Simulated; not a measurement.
# YPb3: results and run times by method

The system is a crystal of composition YPb3. A relaxation of cell and atoms at the r²SCAN level (4 atoms, 10×10×10 k mesh) took 1.7 min, on 1 thread of a virtual AMD Turin (Zen 5).

Starting cell: 4 atoms, space group Fm-3m, edges of 5.537 Å, angles of 60°, 30.01 Å³ per atom. Relaxations of cell and atoms, run with an electronic-structure code. Settings: a 10×10×10 k mesh; no spin polarisation.

| Method | Basis | Relaxed volume (Å³/atom) | Gap (eV) | Wall time | Hardware |
| --- | --- | --- | --- | --- | --- |
| PBE | PAW, 420 eV | 30.83 | none | 47 s | 1 thread, Arm Neoverse V1 |
| r²SCAN | PAW, 500 eV | 30.11 | none | 1.7 min | 1 thread, virtual AMD Turin (Zen 5) |

No ratio is drawn from the two times, since the runs differ in hardware and settings.

The r²SCAN run was launched with `dft run input.yaml --threads 1 --pin off --max-ram 3072MiB --backend cpu --events-out ev --progress --plain --runs-dir out`.

Times are wall-clock times, each measured once on a shared host, where other jobs can slow it. The program was a development build of December 2026, and later builds may differ in speed. The results hold for the settings shown, and need not be converged.
